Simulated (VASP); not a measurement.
# C at 2 levels of theory: results, times and hardware

The system is a crystal of composition C. A run at the r²SCAN level (1 atom, 30×30×30 k mesh) finished in 2.7 min in VASP, with 1 MPI rank on an AMD EPYC 7R13 (Zen 3). Every run below took under five minutes.

Cell: 1 atom, space group Pm-3m, edges of 1.776 Å, angles of 90°, 5.60 Å³ per atom. Single points, run with VASP 6.6.1. Settings: plane waves to 520 eV with PAW (C); no spin polarisation.

| Method | k mesh | Gap (eV) | Pressure (GPa) | Wall time | Hardware |
| --- | --- | --- | --- | --- | --- |
| PBE | 61×61×61 | none | −1.2 | 49 s | 1 MPI rank, Intel Xeon |
| r²SCAN | 30×30×30 | none | 0.6 | 2.7 min | 1 MPI rank, AMD EPYC 7R13 (Zen 3) |

No ratio is drawn from the two times, since the runs differ in hardware and settings. The time of r²SCAN includes a first step with PBE, which took 37 s.

Starting cell: 1 atom, space group Pm-3m, edges of 1.758 Å, angles of 90°, 5.43 Å³ per atom. Relaxation of cell and atoms, run with VASP 6.6.1. Settings: plane waves to 600 eV with PAW (C); a 30×30×30 k mesh; no spin polarisation. r²SCAN took 2.1 min with 1 MPI rank on an AMD EPYC 9R45 (Zen 5). Result: relaxed volume 5.62 Å³/atom, no gap.

The time of r²SCAN includes a first step with PBE, which took 9.6 s.

Each step of the r²SCAN (single point) run was launched with `mpirun -np 1 vasp_std > vasp.out`.

Times are wall-clock times, each measured once on a shared host, where other jobs can slow it. The results hold for the settings shown, and need not be converged.
